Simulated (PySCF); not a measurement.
# Timings for TiN3H7: PBE, CCSD(T) and more

TiN3H7 has 11 atoms, and is taken here as neutral and with spin multiplicity 1. A run at the CCSD(T)/def2-TZVP level (180 basis functions) took 5.9 min in PySCF, on 2 threads of an Intel Xeon 6975P-C (Granite Rapids). Every run below took under ten minutes.

Neighbour distances: Ti–N 1.88 Å, Ti–H 1.71 Å, N–H 1.01 Å. Single points, run with PySCF 2.14.0. Settings: density fitting. Hardware for each run: 2 threads of an Intel Xeon 6975P-C (Granite Rapids).

| Method | Basis | Energy (hartree) | Correlation energy (hartree) | HOMO–LUMO gap (eV) | Dipole (D) | Wall time | Notes |
| --- | --- | --- | --- | --- | --- | --- | --- |
| PBE-D4 | def2-TZVPP (255 functions) | −1017.68487 | – | 4.02 | 2.07 | 17 s |  |
| SVWN5 | def2-TZVPP (255 functions) | −1014.69878 | – | 3.83 | 2.07 | 11 s |  |
| r²SCAN-D4 | def2-TZVPP (255 functions) | −1017.97786 | – | 4.52 | 2.03 | 27 s |  |
| B3LYP-D4 | def2-TZVPP (255 functions) | −1018.13208 | – | 6.04 | 1.92 | 13 s |  |
| PBE0-D4 | def2-TZVPP (255 functions) | −1017.69446 | – | 6.57 | 1.90 | 12 s |  |
| ωB97M-V | def2-TZVPP (255 functions) | −1017.94762 | – | 11.14 | 1.82 | 65 s |  |
| B2PLYP | def2-TZVPP (255 functions) | −1017.79389 | – | – | – | 13 s | 8 frozen orbitals |
| MP2 | def2-TZVPP (255 functions) | −1017.06157 | −1.09819 | – | – | 3.0 s | 8 frozen orbitals |
| CCSD(T) | def2-TZVP (180 functions) | −1017.06547 | −1.11031 | – | – | 5.9 min | 8 frozen orbitals |

On like hardware and at like settings, r²SCAN-D4/def2-TZVPP took about 1.6 times as long as PBE-D4/def2-TZVPP, ωB97M-V/def2-TZVPP about 3.8 times and B2PLYP/def2-TZVPP about 0.74 times. A ratio under one can come from fewer iterations or a quieter host. No ratio to PBE-D4/def2-TZVPP is drawn for MP2/def2-TZVPP or CCSD(T)/def2-TZVP, because of different settings or a very short run.

The CCSD(T)/def2-TZVP run was launched with `python input.py`.

Each time is the wall time of a single run on a shared host, where other jobs can slow it. Results belong to these settings; their convergence is not shown here.
